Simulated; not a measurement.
The cost of calculations on CH2FTe

CH2FTe (SMILES C=[Te+]F) has 5 atoms, and is taken here with a charge of +1 and with spin multiplicity 1. A run at the CCSD(T)/def2-TZVPP level (140 basis functions) took 29 s, on 2 threads of an Arm Neoverse V2.

Neighbour distances: Te–F 1.87 Å, C–Te 1.94 Å, C–H 1.09 Å. Single points, run with an electronic-structure code. Settings: core potential. Each one ran with 2 threads of an Arm Neoverse V2.

Method   Basis                       Energy (hartree)  Correlation energy (hartree)  HOMO–LUMO gap (eV)  Wall time  Notes
PBE0     def2-TZVPD (154 functions)  −406.75933        –                             4.98                2.5 s      also forces
CCSD(T)  def2-TZVPP (140 functions)  −406.08238        −0.88317                      –                   29 s       6 frozen orbitals

No cost ratio is given, since the runs differ in settings.

Another geometry was used too. Neighbour distances: Te–F 1.91 Å, C–Te 1.96 Å, C–H 1.09 to 1.10 Å. Single point, run with an electronic-structure code. Settings: def2-SVP (64 functions); no search from other starts; core potential. r²SCAN-D4 took 0.97 s on 2 threads of an Arm Neoverse V2. Result: energy −406.73744 hartree.

The CCSD(T)/def2-TZVPP run was launched with:
    dft run input.yaml --threads 2 --pin off --max-ram 4350MiB --events-out events.jsonl --progress --plain --runs-dir runs

Each time is the wall time of a single run on a shared host, where other jobs can slow it. The program was a development build of December 2026, and later builds may differ in speed. Unless noted, its times include a search for a lower state from other starts. Results belong to these settings; their convergence is not shown here.
